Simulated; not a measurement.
# How long does r²SCAN take for B2P5?

The system is a crystal of composition B2P5. A run at the r²SCAN level (14 atoms, 12×12×2 k mesh) needed 39 s, on 1 thread of an Arm Neoverse V2.

Cell: 14 atoms, space group P-3m1, edges of 3.249, 3.249 and 23.037 Å, angles of 90°, 90° and 120°, 15.05 Å³ per atom. Single points with forces and stress, computed with an electronic-structure code. Settings: no spin polarisation. Each one ran with 1 thread of an Arm Neoverse V2.

| Method | Basis | k mesh | Gap (eV) | Pressure (GPa) | Largest force (eV/Å) | Wall time |
| --- | --- | --- | --- | --- | --- | --- |
| PBE | PAW, 420 eV | 6×6×1 | none | 0.0 | 0.632 | 3.7 s |
| r²SCAN | PAW, 500 eV | 12×12×2 | none | −1.1 | 0.388 | 39 s |

No cost ratio is given, since the runs differ in settings.

The r²SCAN run was launched with `dft run input.yaml --threads 1 --pin off --max-ram 2560MiB --backend cpu --events-out ev --progress --plain --runs-dir out`.

Times are wall-clock times, each measured once on a shared host, where other jobs can slow it. The times of the program are those of a development build of December 2026. The results hold for the settings shown, and need not be converged.
